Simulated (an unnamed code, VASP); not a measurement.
# RbAg3O2 at 2 levels of theory: results, times and hardware

The system is a crystal of composition RbAg3O2. A relaxation of cell and atoms at the r²SCAN+rVV10 level (6 atoms, 6×6×6 k mesh) needed 2.9 min in the unnamed code, on 2 threads of an Intel Xeon Platinum 8488C (Sapphire Rapids).

Starting cell: 6 atoms, space group Imm2, edges of 5.111 Å, angles of 111.7°, 105.6° and 111.1°, 17.07 Å³ per atom. Relaxation of cell and atoms, run with the unnamed code. Settings: plane waves to 500 eV with PAW; a 6×6×6 k mesh; no spin polarisation. r²SCAN+rVV10 took 2.9 min on 2 threads of an Intel Xeon Platinum 8488C (Sapphire Rapids). Result: relaxed volume 16.86 Å³/atom, no gap.

The cell is the same as at the start above. Single point with forces and stress, computed with VASP 6.6.1. Settings: plane waves to 600 eV with PAW (Ag, O, Rb_sv); a 6×6×6 k mesh; no spin polarisation; PBEsol. Result: no gap, pressure 0.0 GPa, largest force 0.022 eV/Å.

The r²SCAN+rVV10 run was launched with `dft run input.yaml --threads 2 --pin off --max-ram 2211MiB --backend cpu --events-out ev --progress --plain --runs-dir out`.

Times are wall-clock times, each measured once on a host shared with other jobs, which makes it rough. The unnamed code was a development build of December 2026, and later builds may differ in speed. Results belong to these settings; their convergence is not shown here.
